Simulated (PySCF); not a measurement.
# What CAM-B3LYP and PBE0 cost for C6H14Si

C6H14Si (SMILES CCC[SiH]1CC1C) has 21 atoms, and is taken here as neutral and with spin multiplicity 1. An NMR calculation at the PBE0/pcSseg-1 level (196 basis functions) took 60 s in PySCF, on 1 thread of an Arm Neoverse N1. Every run below took under five minutes.

Neighbour distances: Si–C 1.88 to 1.89 Å, C–C 1.51 to 1.54 Å, Si–H 1.46 Å, C–H 1.08 to 1.09 Å. NMR calculations, run with PySCF 2.14.0 (with in-house routines). Settings: density fitting. Each run used 1 thread of an Arm Neoverse N1.
- CAM-B3LYP (ANO-RCC-VDZP, 172 functions): 2.0 min; mean C shielding 173.9 ppm, mean H shielding 30.70 ppm, HOMO–LUMO gap 8.58 eV
- LC-ωPBE (pcSseg-1, 196 functions): 74 s; mean C shielding 177.4 ppm, mean H shielding 30.74 ppm, HOMO–LUMO gap 12.06 eV
- PBE0 (pcSseg-1, 196 functions; continuum solvent, water; also field gradients): 60 s; mean C shielding 171.5 ppm, mean H shielding 30.57 ppm, HOMO–LUMO gap 7.30 eV

No ratio to CAM-B3LYP/ANO-RCC-VDZP is drawn for LC-ωPBE/pcSseg-1 or PBE0/pcSseg-1, since the runs differ in settings.

Each time is the wall time of a single run on a host shared with other jobs, which makes it rough. The results hold for the settings shown, and need not be converged.
